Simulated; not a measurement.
# How long does CCSD(T) take for C3H3FNa?

C3H3FNa has 8 atoms, and is taken here with a charge of +1 and with spin multiplicity 1. A run at the CCSD(T)/def2-SVP level (86 basis functions) needed 9.3 s, on 1 thread of an Arm Neoverse V1. Every run below took under ten seconds.

Neighbour distances: Na–F 2.06 Å, C–F 1.51 Å, C–C 1.32 to 1.44 Å, C–H 1.09 Å. Single points, run with an electronic-structure code. Hardware for each run: 1 thread of an Arm Neoverse V1.

| Method | Basis | Energy (hartree) | Correlation energy (hartree) | Wall time | Notes |
| --- | --- | --- | --- | --- | --- |
| MP2 | def2-TZVPP (198 functions) | −377.36782 | −0.88134 | 6.0 s | 5 frozen orbitals |
| CCSD(T) | def2-SVP (86 functions) | −376.80164 | −0.62115 | 9.3 s | 5 frozen orbitals |

No cost ratio is given, since the runs differ in settings.

Another geometry was used too. Neighbour distances: Na–F 1.92 Å, C–F 1.48 Å, C–C 1.31 to 1.46 Å, C–H 1.06 to 1.08 Å. Single point, computed with an electronic-structure code. Settings: def2-SVP (86 functions); no search from other starts. r²SCAN-D4 took 2.8 s on 1 thread of an Arm Neoverse V1. Result: energy −377.63016 hartree.

The CCSD(T)/def2-SVP run was launched with `dft run input.yaml --threads 1 --pin off --max-ram 2610MiB --events-out events.jsonl --progress --plain --runs-dir runs`.

Times are wall-clock times, each measured once on a shared host, where other jobs can slow it. The program was a development build of December 2026, and later builds may differ in speed. Unless noted, its times include a search for a lower state from other starts. The results hold for the settings shown, and need not be converged.
